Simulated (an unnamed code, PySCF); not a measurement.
# C6H9PS at 4 levels of theory: results, times and hardware

C6H9PS (SMILES CC(C)c1cpcs1) has 17 atoms, and is taken here as neutral and with spin multiplicity 1. A run at the CCSD(T)/def2-SVP level (165 basis functions) took 63 s in the unnamed code, on 4 threads of an Arm Neoverse V1.

Neighbour distances: C–S 1.72 to 1.75 Å, C–P 1.73 to 1.78 Å, C–C 1.38 to 1.54 Å, C–H 1.10 to 1.11 Å. Single points, run with the unnamed code. Each one ran with 4 threads of an Arm Neoverse V1.

| Method | Basis | Energy (hartree) | Correlation energy (hartree) | Wall time | Notes |
| --- | --- | --- | --- | --- | --- |
| MP2 | def2-TZVPP (396 functions) | −972.13208 | −1.33313 | 20 s | 16 frozen orbitals |
| CCSD(T) | def2-SVP (165 functions) | −971.48748 | −1.19990 | 63 s | 16 frozen orbitals |

No ratio is drawn from the two times, since the runs differ in settings.

Another geometry was used too. Neighbour distances: C–S 1.71 to 1.73 Å, C–P 1.70 to 1.76 Å, C–C 1.36 to 1.53 Å, C–H 1.08 to 1.10 Å. NMR calculation with field gradients, run with PySCF 2.14.0 (with in-house routines). Settings: pcSseg-1 (195 functions); density fitting; PBE0. Result: mean C shielding 91.0 ppm, mean H shielding 28.58 ppm, HOMO–LUMO gap 5.56 eV.

Neighbour distances: C–S 1.71 to 1.73 Å, C–P 1.70 to 1.76 Å, C–C 1.36 to 1.53 Å, C–H 1.08 to 1.10 Å. Single point, run with the unnamed code. Settings: def2-SVP (165 functions); no search from other starts. r²SCAN-D4 took 3.0 s on 4 threads of an Arm Neoverse V1. Result: energy −973.00394 hartree.

The CCSD(T)/def2-SVP run was launched with `dft run input.yaml --threads 4 --pin off --max-ram 7830MiB --events-out events.jsonl --progress --plain --runs-dir runs`.

Times are wall-clock times, each measured once on a shared host, where other jobs can slow it. The unnamed code was a development build of December 2026, and later builds may differ in speed. Unless noted, its times include a search for a lower state from other starts. Results belong to these settings; their convergence is not shown here.
